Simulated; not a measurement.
C2F2GeN2O2: results and run times by method

C2F2GeN2O2 (SMILES O=C=[N][Ge]([F])([F])[N]=C=O) has 9 atoms, and is taken here as neutral and with spin multiplicity 1. A run at the CCSD(T)/def2-SVP level (144 basis functions) needed 47 s, on 4 threads of an Arm Neoverse V2. Every run below took under a minute.

Neighbour distances: Ge–F 1.70 Å, Ge–N 1.78 to 1.79 Å, C–O 1.16 Å, C–N 1.21 Å. Single points, run with an electronic-structure code. Each one ran with 4 threads of an Arm Neoverse V2.

Method     Basis                       Energy (hartree)  Correlation energy (hartree)  HOMO–LUMO gap (eV)  Dipole (D)  Wall time  Notes
LDA        def2-TZVPP (296 functions)  −2606.21324       –                             5.79                –           1.9 s
revPBE-D4  def2-TZVPP (296 functions)  −2612.93522       –                             5.94                –           3.1 s
B97M-V     def2-TZVPP (296 functions)  −2612.71825       –                             6.62                –           11 s
r²SCAN-D4  def2-TZVPP (296 functions)  −2612.98368       –                             6.54                0.58        7.5 s      also forces
BHLYP-D4   def2-TZVPP (296 functions)  −2612.96948       –                             11.00               –           6.5 s
HSE06-D4   def2-TZVPP (296 functions)  −2612.39482       –                             7.69                –           6.5 s
PBE0-D4    def2-TZVPP (296 functions)  −2612.41714       –                             8.47                –           5.5 s
PBE-QIDH   def2-TZVPP (296 functions)  −2612.00889       –                             –                   –           11 s       17 frozen orbitals
MP2        def2-TZVPP (296 functions)  −2610.85749       −1.85289                      –                   –           7.5 s      17 frozen orbitals
RPA@PBE    def2-TZVPP (296 functions)  −2611.62004       −2.74820                      –                   –           9.0 s      17 frozen orbitals
CCSD(T)    def2-SVP (144 functions)    −2609.60462       −1.53442                      –                   –           47 s       17 frozen orbitals

On like hardware and at like settings, PBE-QIDH/def2-TZVPP took about 6.0 times as long as LDA/def2-TZVPP, MP2/def2-TZVPP about 4.1 times and RPA@PBE/def2-TZVPP about 4.9 times. No ratio to LDA/def2-TZVPP is drawn for r²SCAN-D4/def2-TZVPP or CCSD(T)/def2-SVP, since the runs differ in settings.

The CCSD(T)/def2-SVP run was launched with:
    dft run in.yaml --threads 4 --pin off --events-out ev --progress --plain --max-ram 11315MiB

Each time is the wall time of a single run on a shared host, where other jobs can slow it. The program was a development build of December 2026, and later builds may differ in speed. Unless noted, its times include a search for a lower state from other starts. Results belong to these settings; their convergence is not shown here.
